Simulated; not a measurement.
# Hg4Te4 at 5 levels of theory: results, times and hardware

Hg4Te4 has 8 atoms, and is taken here as neutral and with spin multiplicity 1. A run at the MP2/def2-SVP level (232 basis functions) took 14 s, on 4 threads of an Arm Neoverse V2, building on an earlier run. Every run below took under a minute.

Neighbour distances: Hg–Te 2.92 Å. Single points, run with an electronic-structure code. Settings: no search from other starts; core potential; started from an earlier run. Each run used 4 threads of an Arm Neoverse V2.
- PBE-D4 (def2-TZVP, 372 functions; also forces): 14 s; energy −1686.45810 hartree, HOMO–LUMO gap 1.66 eV
- r²SCAN-D4 (def2-TZVP, 372 functions): 27 s; energy −1687.00142 hartree, HOMO–LUMO gap 1.92 eV
- PBE0-D4 (def2-TZVP, 372 functions): 37 s; energy −1686.35583 hartree, HOMO–LUMO gap 3.04 eV
- B2PLYP (def2-TZVP, 372 functions; 16 frozen orbitals): 54 s; energy −1684.81021 hartree
- MP2 (def2-SVP, 232 functions; 16 frozen orbitals): 14 s; energy −1680.20027 hartree, correlation energy −2.01314 hartree

No ratio to PBE-D4/def2-TZVP is drawn for the higher levels, since the runs differ in settings.

The MP2/def2-SVP run was launched with `dft run in.yaml --threads 4 --pin off --events-out ev --progress --plain --max-ram 6963MiB`.

Times are wall-clock times, each measured once on a host shared with other jobs, which makes it rough. The program was a development build of December 2026, and later builds may differ in speed. The results hold for the settings shown, and need not be converged.
